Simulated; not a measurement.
# What PBE and CCSD(T) cost for GaSiH7S

GaSiH7S has 10 atoms, and is taken here as neutral and with spin multiplicity 1. A run at the CCSD(T)/def2-TZVPP level (230 basis functions) took 93 s, on 4 threads of an Arm Neoverse V1. Every run below took under five minutes.

Neighbour distances: Ga–S 2.22 Å, Ga–H 1.56 Å, S–H 1.34 Å, Si–H 1.48 to 1.50 Å. No bond of normal length joins GaH3S and SiH4, which come within 2.19 Å. The geometry need not be a minimum. Single points, computed with an electronic-structure code. Each one ran with 4 threads of an Arm Neoverse V1.

| Method | Basis | Energy (hartree) | Correlation energy (hartree) | HOMO–LUMO gap (eV) | Wall time | Notes |
| --- | --- | --- | --- | --- | --- | --- |
| LDA | def2-TZVPP (230 functions) | −2611.13418 | – | – | 1.2 s |  |
| PBE-D4 | def2-TZVPP (230 functions) | −2616.14600 | – | – | 1.9 s |  |
| B97M-V | def2-TZVPP (230 functions) | −2616.23314 | – | – | 8.5 s |  |
| r²SCAN-D4 | def2-TZVPP (230 functions) | −2616.70551 | – | – | 4.3 s |  |
| HF | STO-3G (43 functions) | −2583.71382 | – | – | 0.15 s |  |
| B3LYP-D4 | def2-TZVPP (230 functions) | −2616.88673 | – | – | 2.8 s |  |
| PBE0-D4 | def2-TZVPP (230 functions) | −2616.25501 | – | 6.38 | 3.2 s |  |
| ωB97M-V | def2-TZVPP (230 functions) | −2616.59803 | – | – | 9.0 s |  |
| PBE-QIDH | def2-TZVPP (230 functions) | −2615.74330 | – | – | 5.5 s | 19 frozen orbitals |
| MP2 | def2-QZVPP (439 functions) | −2614.71983 | −0.83926 | – | 20 s | 19 frozen orbitals |
| RPA@PBE | def2-TZVPP (230 functions) | −2614.77068 | −1.01696 | – | 4.2 s | 19 frozen orbitals |
| CCSD(T) | def2-TZVPP (230 functions) | −2614.46046 | −0.64107 | – | 93 s | 19 frozen orbitals |

With matching settings and hardware, PBE-QIDH/def2-TZVPP took about 2.8 times as long as PBE-D4/def2-TZVPP, RPA@PBE/def2-TZVPP about 2.1 times and CCSD(T)/def2-TZVPP about 48 times. No ratio to PBE-D4/def2-TZVPP is drawn for MP2/def2-QZVPP, since the runs differ in settings.

The CCSD(T)/def2-TZVPP run was launched with `dft run in.yaml --threads 4 --pin off --events-out ev --progress --plain --max-ram 9574MiB`.

Each time is the wall time of a single run on a shared host, where other jobs can slow it. The program was a development build of December 2026, and later builds may differ in speed. Unless noted, its times include a search for a lower state from other starts. Results belong to these settings; their convergence is not shown here.
